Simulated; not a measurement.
Timings for BNH3F2: PBE and B3LYP

BNH3F2 has 7 atoms, and is taken here as neutral and with spin multiplicity 2. A geometry optimisation at the B3LYP/def2-SVP level (71 basis functions) took 52 s, on 2 threads of an Intel Xeon Platinum 8175M (Skylake). Every run below took under a minute.

Neighbour distances at the start: B–F 1.32 Å, N–H 1.04 Å, B–H 1.20 Å. No bond of normal length joins BHF2 and NH2, which come within 2.26 Å. Geometry optimisation, computed with an electronic-structure code. Settings: def2-SVP (71 functions); unrestricted. B3LYP took 52 s on 2 threads of an Intel Xeon Platinum 8175M (Skylake). Result: energy −280.91151 hartree, dipole 3.03 D.

Neighbour distances at the start: B–F 1.33 Å, N–H 1.05 Å, B–H 1.21 Å. No bond of normal length joins BHF2 and NH2, which come within 2.49 Å. Geometry optimisation, computed with an electronic-structure code. Settings: def2-SVP (71 functions); unrestricted. PBE took 27 s on 2 threads of an Arm Neoverse V2. Result: energy −280.59871 hartree, dipole 2.45 D.

The B3LYP run was launched with:
    dft run input.yaml --threads 2 --pin off --max-ram 3072MiB --backend cpu --events-out ev --progress --plain --runs-dir out

Times are wall-clock times, each measured once on a shared host, where other jobs can slow it. The times of the program are those of a development build of December 2026. Unless noted, its times include a search for a lower state from other starts. The results hold for the settings shown, and need not be converged.
